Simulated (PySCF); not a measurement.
# The cost of calculations on TmPH3

TmPH3 has 5 atoms, and is taken here with a charge of +3 and with spin multiplicity 1. A run at the B3LYP level (66 basis functions) finished in 2.1 s in PySCF, on 2 threads of an Arm Neoverse V1, building on an earlier run. Every run below took under ten seconds.

Neighbour distances: Tm–P 2.87 Å, P–H 1.43 Å. Single points with forces, run with PySCF 2.14.0. Settings: Tm lcecp-1-SVP with ECP58, P def2-SVP, H def2-SVP (66 functions); density fitting; 12 f electrons in the core, outside the multiplicity; started from an earlier run. Hardware for each run: 2 threads of an Arm Neoverse V1.
- B3LYP: 2.1 s; energy −380.54133 hartree, HOMO–LUMO gap 4.29 eV
- ωB97X: 2.7 s; energy −380.51303 hartree, HOMO–LUMO gap 9.48 eV

No ratio is drawn from the two times, because of a start from an earlier run.

The B3LYP run was launched with `OMP_NUM_THREADS=2 python run.py`.

Each time is the wall time of a single run on a host shared with other jobs, which makes it rough. The results hold for the settings shown, and need not be converged.
